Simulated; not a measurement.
# Mg5Se4 at 3 levels of theory: results, times and hardware

Mg5Se4 has 9 atoms, and is taken here as neutral and with spin multiplicity 1. A run at the PBE0-D4/def2-TZVP level (352 basis functions) finished in 31 s, on 4 threads of an Arm Neoverse V2. Every run below took under a minute.

Neighbour distances: Mg–Se 2.50 to 2.78 Å, Mg–Mg 3.08 to 3.33 Å. Single points, computed with an electronic-structure code. Settings: def2-TZVP (352 functions); no search from other starts. Each one ran with 4 threads of an Arm Neoverse V2.
- PBE-D4 (started from an earlier run): 11 s; energy −10605.04552 hartree, HOMO–LUMO gap 1.06 eV
- PBE0-D4: 31 s; energy −10605.44471 hartree, HOMO–LUMO gap 1.96 eV
- r²SCAN0-D4 (started from an earlier run): 48 s; energy −10606.86882 hartree, HOMO–LUMO gap 2.03 eV

No ratio to PBE-D4 is drawn for PBE0-D4 or r²SCAN0-D4, because of different settings or a start from an earlier run.

The PBE0-D4 run was launched with `dft run in.yaml --threads 4 --pin off --events-out ev --progress --plain --max-ram 6963MiB`.

Each time is the wall time of a single run on a host shared with other jobs, which makes it rough. The times of the program are those of a development build of December 2026. The results hold for the settings shown, and need not be converged.
